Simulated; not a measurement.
C2H3SSi: results and run times by method

C2H3SSi has 7 atoms, and is taken here with a charge of −1 and with spin multiplicity 1. A run at the CCSD(T)/def2-TZVPPD level (224 basis functions) finished in 1.7 min, on 2 threads of an Arm Neoverse V1. Every run below took under five minutes.

Neighbour distances: C–S 1.63 Å, Si–C 1.76 Å, C–C 1.24 Å, Si–H 1.50 Å. Single points, computed with an electronic-structure code. Settings: def2-TZVPPD (224 functions). Each one ran with 2 threads of an Arm Neoverse V1.

Method     Energy (hartree)  Correlation energy (hartree)  HOMO–LUMO gap (eV)  Wall time  Notes
PBE-D4     −765.35476        –                             –                   3.8 s
r²SCAN-D4  −765.67275        –                             –                   8.0 s
B3LYP-D4   −765.82591        –                             –                   4.5 s
PBE0-D4    −765.41447        –                             4.53                5.5 s
ωB97M-V    −765.69103        –                             –                   17 s
CCSD(T)    −764.67534        −0.68146                      –                   1.7 min    12 frozen orbitals

With matching settings and hardware, r²SCAN-D4 took about 2.1 times as long as PBE-D4, ωB97M-V about 4.5 times and CCSD(T) about 27 times.

The CCSD(T) run was launched with:
    dft run in.yaml --threads 2 --pin off --events-out ev --progress --plain --max-ram 4352MiB

Times are wall-clock times, each measured once on a shared host, where other jobs can slow it. The program was a development build of December 2026, and later builds may differ in speed. Unless noted, its times include a search for a lower state from other starts. Results belong to these settings; their convergence is not shown here.
